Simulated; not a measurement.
# How long does CCSD(T) take for C2H10BGaSi?

C2H10BGaSi has 15 atoms, and is taken here as neutral and with spin multiplicity 1. A run at the CCSD(T)/def2-SVP level (142 basis functions) finished in 50 s, on 2 threads of an Intel Xeon at 2.5 GHz (Skylake/Cascade Lake).

Neighbour distances include: Ga–Si 2.74 Å, Ga–C 1.96 to 2.04 Å, Si–C 1.87 Å, B–C 1.52 Å. Single points, run with an electronic-structure code. Hardware for each run: 2 threads of an Intel Xeon at 2.5 GHz (Skylake/Cascade Lake).
- MP2 (def2-TZVPP, 323 functions; 17 frozen orbitals): 26 s; energy −2319.28193 hartree, correlation energy −0.82713 hartree
- CCSD(T) (def2-SVP, 142 functions; 17 frozen orbitals): 50 s; energy −2318.77102 hartree, correlation energy −0.78337 hartree

No cost ratio is given, since the runs differ in settings.

The CCSD(T)/def2-SVP run was launched with `dft run input.yaml --threads 2 --pin off --max-ram 5220MiB --events-out events.jsonl --progress --plain --runs-dir runs`.

Each time is the wall time of a single run on a shared host, where other jobs can slow it. The program was a development build of December 2026, and later builds may differ in speed. Unless noted, its times include a search for a lower state from other starts. The results hold for the settings shown, and need not be converged.
